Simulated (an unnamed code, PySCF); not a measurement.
# The cost of calculations on C2H9PSi2

C2H9PSi2 (SMILES [SiH3]C=C[SiH2]P) has 14 atoms, and is taken here as neutral and with spin multiplicity 1. An NMR calculation at the B3LYP/pcSseg-1 level (151 basis functions) needed 13 s in PySCF, on 1 thread of an Arm Neoverse V2.

Neighbour distances include: Si–P 2.27 Å, Si–C 1.88 Å, C–C 1.35 Å, P–H 1.43 Å. NMR calculations, run with PySCF 2.14.0 (with in-house routines). Settings: pcSseg-1 (151 functions); density fitting. Each one ran with 1 thread of an Arm Neoverse V2.
- B97-D: 18 s; mean C shielding 31.3 ppm, mean H shielding 27.13 ppm, HOMO–LUMO gap 4.13 eV
- PBE: 18 s; mean C shielding 26.6 ppm, mean H shielding 26.78 ppm, HOMO–LUMO gap 4.05 eV
- B3LYP: 13 s; mean C shielding 23.4 ppm, mean H shielding 27.12 ppm, HOMO–LUMO gap 5.62 eV
- PBE0: 10 s; mean C shielding 28.8 ppm, mean H shielding 26.90 ppm, HOMO–LUMO gap 6.00 eV
- ωB97X-D: 15 s; mean C shielding 28.6 ppm, mean H shielding 27.07 ppm, HOMO–LUMO gap 9.52 eV

At the same numerical settings on the same kind of machine, PBE0 took about 0.57 times as long as PBE. A ratio under one can come from fewer iterations or a quieter host.

Another geometry was used too. Neighbour distances include: Si–P 2.25 Å, Si–C 1.88 to 1.89 Å, C–C 1.33 Å, P–H 1.38 Å. Single point, computed with the unnamed code. Settings: def2-SVP (127 functions); no search from other starts; r²SCAN-D4 on 2 threads of an Arm Neoverse N1. Result: energy −1001.45376 hartree.

The r²SCAN-D4/def2-SVP run was launched with `dft run input.yaml --threads 2 --pin off --max-ram 4350MiB --events-out events.jsonl --progress --plain --runs-dir runs`.

Times are wall-clock times, each measured once on a shared host, where other jobs can slow it. Results belong to these settings; their convergence is not shown here.
